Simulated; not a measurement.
# SbNH3Cl: results and run times by method

SbNH3Cl (SMILES [NH2][SbH][Cl]) has 6 atoms, and is taken here as neutral and with spin multiplicity 1. A geometry optimisation at the r²SCAN-D4/def2-TZVP level (136 basis functions) needed 76 s, on 1 thread of an AMD EPYC 7R43 (Zen 3). Every run below took under five minutes.

Neighbour distances at the start: Sb–Cl 2.43 Å, Sb–N 2.06 Å, Sb–H 1.74 Å, N–H 1.03 Å. Geometry optimisation, run with an electronic-structure code. Settings: def2-TZVP (136 functions); core potential. r²SCAN-D4 took 76 s on 1 thread of an AMD EPYC 7R43 (Zen 3). Result: energy −757.12290 hartree, dipole 2.06 D.

Neighbour distances at the start: Sb–Cl 2.39 Å, Sb–N 2.06 Å, Sb–H 1.77 Å, N–H 1.03 to 1.09 Å. Geometry optimisation, computed with an electronic-structure code. Settings: def2-SVP (73 functions); core potential. PBE took 66 s on 1 thread of an Intel Xeon at 2.5 GHz (Skylake/Cascade Lake). Result: energy −756.58388 hartree, dipole 2.04 D.

A busy host probably lengthened the run of PBE.

The r²SCAN-D4/def2-TZVP run was launched with `dft run input.yaml --threads 1 --pin off --max-ram 2560MiB --backend cpu --events-out ev --progress --plain --runs-dir out`.

Times are wall-clock times, each measured once on a host shared with other jobs, which makes it rough. The times of the program are those of a development build of December 2026. Unless noted, its times include a search for a lower state from other starts. The results hold for the settings shown, and need not be converged.
